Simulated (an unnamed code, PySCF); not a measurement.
# C5H9BO at 3 levels of theory: results, times and hardware

C5H9BO (SMILES C#CB(CC)OC) has 16 atoms, and is taken here as neutral and with spin multiplicity 1. An NMR calculation at the PBE0/pcSseg-1 level (164 basis functions) finished in PySCF, on 1 thread of an Arm Neoverse N1.

Neighbour distances include: C–O 1.40 Å, B–O 1.33 Å, C–C 1.20 to 1.53 Å, B–C 1.53 to 1.60 Å. Single points, computed with the unnamed code. Hardware for each run: 4 threads of an Arm Neoverse V2.
- r²SCAN-D4 (def2-SVP, 143 functions; no search from other starts): 1.4 s; energy −295.61147 hartree
- HF (STO-3G, 44 functions): 0.14 s; energy −290.48395 hartree

No ratio is drawn from the two times, since the runs differ in settings.

Neighbour distances include: C–O 1.40 Å, B–O 1.33 Å, C–C 1.20 to 1.53 Å, B–C 1.53 to 1.60 Å. NMR calculation with field gradients, run with PySCF 2.14.0 (with in-house routines). Settings: pcSseg-1 (164 functions); density fitting; PBE0. Result: mean C shielding 129.4 ppm, mean H shielding 29.42 ppm, HOMO–LUMO gap 7.02 eV.

The r²SCAN-D4/def2-SVP run was launched with `dft run input.yaml --threads 4 --pin off --max-ram 7830MiB --events-out events.jsonl --progress --plain --runs-dir runs`.

Each time is the wall time of a single run on a shared host, where other jobs can slow it. The unnamed code was a development build of December 2026, and later builds may differ in speed. Unless noted, its times include a search for a lower state from other starts. The results hold for the settings shown, and need not be converged.
